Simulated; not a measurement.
The cost of calculations on In2Se3

In2Se3 has 5 atoms, and is taken here as neutral and with spin multiplicity 1. A run at the CCSD(T)/def2-SVP level (148 basis functions) took 61 s, on 4 threads of an Arm Neoverse V1, building on an earlier run. Every run below took under five minutes.

Neighbour distances: In–Se 2.95 to 3.06 Å, Se–Se 2.41 Å. Single points, run with an electronic-structure code. Settings: no search from other starts. Each one ran with 4 threads of an Arm Neoverse V1.

Method     Basis                      Energy (hartree)  Correlation energy (hartree)  HOMO–LUMO gap (eV)  Wall time  Notes
PBE-D4     def2-TZVP (244 functions)  −7584.07200       –                             1.94                4.9 s      core potential; started from an earlier run
r²SCAN-D4  def2-TZVP (244 functions)  −7585.22759       –                             2.23                11 s       core potential; started from an earlier run
HF         STO-3G (108 functions)     −18486.54073      –                             9.50                2.0 s
PBE0-D4    def2-TZVP (244 functions)  −7584.27946       –                             3.64                15 s       core potential; started from an earlier run
ωB97X-V    def2-TZVP (244 functions)  −7584.38744       –                             7.37                25 s       core potential; started from an earlier run
PBE-QIDH   def2-TZVP (244 functions)  −7582.89473       –                             –                   47 s       35 frozen orbitals; core potential; started from an earlier run; also forces
MP2        def2-TZVP (244 functions)  −7579.47383       −1.35514                      –                   14 s       35 frozen orbitals; core potential; started from an earlier run
RPA@PBE    def2-TZVP (244 functions)  −7579.94396       −1.92127                      –                   15 s       35 frozen orbitals; core potential; started from an earlier run
CCSD(T)    def2-SVP (148 functions)   −7578.10134       −0.88550                      –                   61 s       35 frozen orbitals; core potential; started from an earlier run

No ratio to PBE-D4/def2-TZVP is drawn for the higher levels, because of different settings or a start from an earlier run.

The CCSD(T)/def2-SVP run was launched with:
    dft run in.yaml --threads 4 --pin off --events-out ev --progress --plain --max-ram 4787MiB

Each time is the wall time of a single run on a host shared with other jobs, which makes it rough. The times of the program are those of a development build of December 2026. The results hold for the settings shown, and need not be converged.
